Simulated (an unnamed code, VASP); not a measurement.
# How long does HSE06 take for C62?

The system is a supercell of composition C62 with a charge of −1 per cell. A run at the HSE06 level (62 atoms, 1×1×1 k mesh) finished in 9.7 min in VASP, with 4 MPI ranks on an Intel Xeon Platinum 8559C (Emerald Rapids).

Cell: 62 atoms, edges of 7.108 Å, angles of 90°, 5.79 Å³ per atom. Single points with forces and populations, run with the unnamed code. Settings: spin-polarised. Hardware for each run: one NVIDIA H100 GPU and 2 threads of an AMD EPYC 7R13 (Zen 3).
- LDA (plane waves to 420 eV with PAW; 1×1×1 shifted mesh; symmetry off; also analysis of states): gap 0.12 eV, largest force 0.253 eV/Å, net moment 3.00 μB
- PBEsol (plane waves to 420 eV with PAW; 2×2×2 shifted mesh): no gap, largest force 0.295 eV/Å, net moment 1.49 μB
- r²SCAN (plane waves to 500 eV with PAW; 1×1×1 shifted mesh; symmetry off; also analysis of states): gap 0.44 eV, largest force 0.077 eV/Å, net moment 3.00 μB

No ratio to LDA is drawn for r²SCAN, since the runs differ in settings.

The cell is the same as above. Single points with forces, stress and populations, computed with VASP 6.6.1. Settings: plane waves to 520 eV with PAW (C); a 1×1×1 k mesh; spin-polarised.
- PBEsol: 8.5 min with 1 MPI rank on an Intel Xeon Platinum 8259CL (Cascade Lake); largest force 0.673 eV/Å, net moment 0.99 μB
- HSE06 (PRECFOCK = Fast): 9.7 min with 4 MPI ranks on an Intel Xeon Platinum 8559C (Emerald Rapids); largest force 0.680 eV/Å, net moment 1.00 μB

No cost ratio is given, since the runs differ in hardware and settings. The forces show that the atoms are well away from equilibrium. The time of HSE06 includes a first step with PBE, which took 59 s.

Each step of the HSE06 run was launched with `mpirun -np 4 vasp_gam > vasp.out`.

Times are wall-clock times, each measured once on a shared host, where other jobs can slow it. The unnamed code was a development build of December 2026. Gaps lie between the cell's highest filled and lowest empty level on the k mesh. The 1×1×1 mesh is coarse, and a denser one would cost more. Results belong to these settings; their convergence is not shown here.
